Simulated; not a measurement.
How long does CCSDT(Q) take for WHO2?

WHO2 has 4 atoms, and is taken here with a charge of +1 and with spin multiplicity 1. A run at the CCSDT(Q)/def2-SVP level (65 basis functions) took 79 s, on one NVIDIA H100 GPU and 2 threads of an AMD EPYC 7R13 (Zen 3).

Neighbour distances: W–O 1.70 Å, W–H 1.73 Å. Single points, computed with an electronic-structure code. Settings: def2-SVP (65 functions); unrestricted; core potential.

Method    Energy (hartree)  Correlation energy (hartree)  Wall time  Hardware                                            Notes
PBE       −217.62819        –                             1.7 s      1 thread, AMD EPYC 7R13 (Zen 3)
r²SCAN    −217.68091        –                             4.3 s      1 thread, AMD EPYC 7R13 (Zen 3)                     also forces
HF        −216.21899        –                             5.5 s      1 thread, AMD EPYC 7R13 (Zen 3)
B3LYP     −217.73226        –                             2.2 s      1 thread, AMD EPYC 7R13 (Zen 3)
BHLYP     −217.46134        –                             3.4 s      1 thread, AMD EPYC 7R13 (Zen 3)
ωB97M-V   −217.55740        –                             11 s       1 thread, AMD EPYC 7R13 (Zen 3)                     also forces
B2PLYP    −217.40726        –                             8.5 s      1 thread, AMD EPYC 7R13 (Zen 3)                     6 frozen orbitals
RPA@PBE   −217.02967        −0.88408                      5.5 s      1 thread, AMD EPYC 7R13 (Zen 3)                     6 frozen orbitals
CCSDT(Q)  −216.84119        −0.63546                      79 s       1 × NVIDIA H100 + 2 threads, AMD EPYC 7R13 (Zen 3)  6 frozen orbitals

No ratio to PBE is drawn for the higher levels, because of different hardware or settings or searches for a lower state. Some correlated runs don't start from the lowest Hartree–Fock determinant. ⟨S²⟩ of the unrestricted determinant reaches 1.12, against 0.00 for a pure spin state. The T1 diagnostic reaches 0.092, so coupled cluster is less dependable here than usual.

The CCSDT(Q) run was launched with:
    dft run in.yaml --threads 2 --pin off --events-out ev --progress --plain --max-ram 24576MiB --backend cuda --devices 0, --max-vram 18GiB

Each time is the wall time of a single run on a shared host, where other jobs can slow it. Other jobs may have used the GPU too. The times of the program are those of a development build of December 2026. Unless noted, its times include a search for a lower state from other starts. Results belong to these settings; their convergence is not shown here.
